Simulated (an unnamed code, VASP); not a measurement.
# MoTe2: results and run times by method

The system is a crystal of composition MoTe2. A run at the G₀W₀@PBE level (3 atoms, 6×6×2 k mesh) took 4.2 min in the unnamed code, on one NVIDIA H100 GPU and 2 threads of an AMD EPYC 7R13 (Zen 3).

Cell: 3 atoms, space group P-6m2, edges of 3.560, 3.560 and 17.524 Å, angles of 90°, 90° and 120°, 64.12 Å³ per atom. Single points, run with the unnamed code. Settings: no spin polarisation.

| Method | Basis | k mesh | Gap (eV) | Pressure (GPa) | Largest force (eV/Å) | Wall time | Hardware | Notes |
| --- | --- | --- | --- | --- | --- | --- | --- | --- |
| PBE | PAW, 420 eV | 6×6×1 | 1.05 | 0.3 | 0.222 | 2.8 s | 1 thread, Arm Neoverse V1 | also forces and stress |
| r²SCAN | PAW, 500 eV | 6×6×1 | 1.12 | 0.0 | 0.003 | 4.6 s | 1 thread, Intel Xeon 6975P-C (Granite Rapids) | also forces and stress |
| HSE06 | PAW, 420 eV | 6×6×2 | 1.46 | – | 0.292 | 37 s | 1 × NVIDIA H100 + 2 threads, AMD EPYC 7R13 (Zen 3) | also forces, stress and bands on a path |
| PBE0 | PAW, 420 eV | 6×6×2 | 2.11 | – | 0.289 | 36 s | 1 × NVIDIA H100 + 2 threads, AMD EPYC 7R13 (Zen 3) | also forces, stress and bands on a path |
| G₀W₀@HSE06 | PAW, 420 eV | 6×6×2 | 1.66 | – | – | 75 s | 1 × NVIDIA H100 + 2 threads, AMD EPYC 7R13 (Zen 3) | 574 empty bands; screening to 120 eV; contour deformation |
| G₀W₀@PBE | PAW, 420 eV | 6×6×2 | 1.47 | – | – | 4.2 min | 1 × NVIDIA H100 + 2 threads, AMD EPYC 7R13 (Zen 3) | 1425 empty bands; screening to 220 eV; contour deformation |
| G₀W₀@PBEsol | PAW, 420 eV | 6×6×2 | 1.46 | – | – | 2.8 min | 1 × NVIDIA H100 + 2 threads, AMD EPYC 7R13 (Zen 3) | 1425 empty bands; screening to 220 eV; contour deformation |

No ratio to PBE is drawn for the higher levels, since the runs differ in hardware and settings. The 1.66 eV of G₀W₀@HSE06 is a quasiparticle gap; its starting point has 1.46 eV.

Starting cell: 3 atoms, space group P-6m2, edges of 3.494, 3.494 and 7.668 Å, angles of 90°, 90° and 120°, 27.03 Å³ per atom. Relaxations of cell and atoms, run with VASP 6.6.1. Settings: plane waves to 600 eV with PAW (Mo_sv, Te); a 12×12×4 k mesh; no spin polarisation. Each one ran with 1 MPI rank on an Intel Xeon 6975P-C (Granite Rapids).

| Method | Relaxed volume (Å³/atom) | Gap (eV) |
| --- | --- | --- |
| PBE-D4 | 26.99 | 0.95 |
| r²SCAN+rVV10 | 28.42 | 1.13 |

The cell relaxes to 28.42 Å³ per atom with r²SCAN+rVV10, against 26.99 with PBE-D4.

Each step of the r²SCAN+rVV10 run was launched with `mpirun -np 1 vasp_std > vasp.out`.

Times are wall-clock times, each measured once on a shared host, where other jobs can slow it. Other jobs may have used the GPU too. The times of the unnamed code are those of a development build of December 2026. Gaps are read on the k mesh, which can miss the band edges. The results hold for the settings shown, and need not be converged.
